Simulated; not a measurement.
# Timings for AlNH5S: PBE, CCSD(T) and more

AlNH5S has 8 atoms, and is taken here with a charge of +1 and with spin multiplicity 1. A run at the CCSD(T)/def2-TZVPP level (185 basis functions) took 17 s, on 2 threads of an Intel Xeon Platinum 8375C (Ice Lake).

Neighbour distances: Al–S 2.18 Å, S–H 1.35 Å, N–H 1.02 to 1.07 Å. No bond of normal length joins NH4 and AlHS, which come within 2.48 Å. Single points, run with an electronic-structure code. Settings: def2-TZVPP (185 functions). Each one ran with 2 threads of an Intel Xeon Platinum 8375C (Ice Lake).
- PBE-D4: 1.8 s; energy −697.82720 hartree
- r²SCAN-D4: 3.2 s; energy −698.10974 hartree
- B3LYP-D4: 2.0 s; energy −698.25382 hartree
- PBE0-D4: 2.2 s; energy −697.88546 hartree, HOMO–LUMO gap 4.96 eV
- ωB97M-V: 6.0 s; energy −698.12781 hartree
- CCSD(T) (11 frozen orbitals): 17 s; energy −697.18232 hartree, correlation energy −0.53074 hartree

With matching settings and hardware, r²SCAN-D4 took about 1.7 times as long as PBE-D4, ωB97M-V about 3.3 times and CCSD(T) about 9.4 times.

The CCSD(T) run was launched with `dft run in.yaml --threads 2 --pin off --events-out ev --progress --plain --max-ram 4352MiB`.

Each time is the wall time of a single run on a host shared with other jobs, which makes it rough. The times of the program are those of a development build of December 2026. Unless noted, its times include a search for a lower state from other starts. Results belong to these settings; their convergence is not shown here.
